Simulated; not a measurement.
CHAlFO at 2 levels of theory: results, times and hardware

CHAlFO (SMILES [F][Al]1[CH][O]1) has 5 atoms, and is taken here as neutral and with spin multiplicity 2. A run at the r²SCAN-D4/def2-SVP level (65 basis functions) needed 3.0 s, on 1 thread of an Arm Neoverse V2. Every run below took under ten seconds.

Neighbour distances include: Al–F 1.66 Å, Al–O 2.03 Å, Al–C 2.00 Å, C–O 1.25 Å. Single points, computed with an electronic-structure code. Settings: unrestricted. Hardware for each run: 1 thread of an Arm Neoverse V2.

Method     Basis                    Energy (hartree)  Wall time  Notes
r²SCAN-D4  def2-SVP (65 functions)  −455.82412        3.0 s      no search from other starts
HF         STO-3G (25 functions)    −448.80175        0.28 s

No cost ratio is given, since the runs differ in settings. ⟨S²⟩ of the unrestricted determinant reaches 1.03, against 0.75 for a pure spin state.

The r²SCAN-D4/def2-SVP run was launched with:
    dft run input.yaml --threads 1 --pin off --max-ram 2610MiB --events-out events.jsonl --progress --plain --runs-dir runs

Times are wall-clock times, each measured once on a host shared with other jobs, which makes it rough. The program was a development build of December 2026, and later builds may differ in speed. Unless noted, its times include a search for a lower state from other starts. The results hold for the settings shown, and need not be converged.
